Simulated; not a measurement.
# Timings for CH5AlF2O: PBE, CCSD(T) and more

CH5AlF2O has 10 atoms, and is taken here as neutral and with spin multiplicity 1. A run at the CCSD(T)/def2-TZVPP level (236 basis functions) took 3.9 min, on 4 threads of an AMD EPYC. Every run below took under five minutes.

Neighbour distances include: Al–F 1.66 to 1.67 Å, Al–O 1.98 Å, Al–C 1.94 Å, O–H 0.96 to 0.97 Å. The geometry need not be a minimum. Single points, run with an electronic-structure code. Each run used 4 threads of an AMD EPYC.

| Method | Basis | Energy (hartree) | Correlation energy (hartree) | HOMO–LUMO gap (eV) | Wall time | Notes |
| --- | --- | --- | --- | --- | --- | --- |
| LDA | def2-TZVPP (236 functions) | −555.55274 | – | – | 1.8 s |  |
| PBE-D4 | def2-TZVPP (236 functions) | −558.34370 | – | – | 2.8 s |  |
| B97M-V | def2-TZVPP (236 functions) | −558.65590 | – | – | 8.6 s |  |
| r²SCAN-D4 | def2-TZVPP (236 functions) | −558.64327 | – | – | 4.1 s |  |
| HF | STO-3G (34 functions) | −549.36600 | – | – | 0.35 s |  |
| B3LYP-D4 | def2-TZVPP (236 functions) | −558.84919 | – | – | 4.0 s |  |
| PBE0-D4 | def2-TZVPP (236 functions) | −558.37588 | – | 7.70 | 4.2 s |  |
| ωB97M-V | def2-TZVPP (236 functions) | −558.69768 | – | – | 10 s |  |
| PBE-QIDH | def2-TZVPP (236 functions) | −558.25389 | – | – | 8.5 s | 9 frozen orbitals |
| MP2 | def2-QZVPP (448 functions) | −557.92692 | −1.10886 | – | 44 s | 9 frozen orbitals |
| RPA@PBE | def2-TZVPP (236 functions) | −558.31713 | −1.57902 | – | 8.5 s | 9 frozen orbitals |
| CCSD(T) | def2-TZVPP (236 functions) | −557.86827 | −1.07356 | – | 3.9 min | 9 frozen orbitals |

At the same numerical settings on the same kind of machine, PBE-QIDH/def2-TZVPP took about 3.1 times as long as PBE-D4/def2-TZVPP, RPA@PBE/def2-TZVPP about 3.1 times and CCSD(T)/def2-TZVPP about 85 times. No ratio to PBE-D4/def2-TZVPP is drawn for MP2/def2-QZVPP, since the runs differ in settings.

The CCSD(T)/def2-TZVPP run was launched with `dft run in.yaml --threads 4 --pin off --events-out ev --progress --plain --max-ram 9574MiB`.

Times are wall-clock times, each measured once on a shared host, where other jobs can slow it. The times of the program are those of a development build of December 2026. Unless noted, its times include a search for a lower state from other starts. Results belong to these settings; their convergence is not shown here.
